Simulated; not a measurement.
# Timings for Al13P13H34: PBE, PBE0 and more

Al13P13H34 has 60 atoms, and is taken here with a charge of +1 and with spin multiplicity 2. A run at the PBE0-D4/def2-SVP level (638 basis functions) finished in 26 s, on one NVIDIA H100 GPU and 4 threads of an AMD EPYC 7R13 (Zen 3).

Neighbour distances: Al–P 2.35 to 2.48 Å, P–H 1.42 to 1.43 Å, Al–H 1.58 to 1.62 Å. Single points, computed with an electronic-structure code. Settings: unrestricted; no search from other starts; density fitting. Each run used one NVIDIA H100 GPU and 4 threads of an AMD EPYC 7R13 (Zen 3).
- LDA (6-31G*, 536 functions; also forces): 9.5 s; energy −7579.33292 hartree
- PBE-D4 (def2-SVP, 638 functions; started from an earlier run): 9.0 s; energy −7603.92496 hartree
- PBE0-D4 (def2-SVP, 638 functions): 26 s; energy −7604.67468 hartree

No ratio to PBE-D4/def2-SVP is drawn for PBE0-D4/def2-SVP, since the runs differ in settings.

The PBE0-D4/def2-SVP run was launched with `dft run in.yaml --threads 4 --pin off --events-out ev --progress --plain --max-ram 46080MiB --backend cuda --devices 0, --max-vram 37GiB`.

Times are wall-clock times, each measured once on a host shared with other jobs, which makes it rough. Other jobs may have used the GPU too. The times of the program are those of a development build of December 2026. The results hold for the settings shown, and need not be converged.
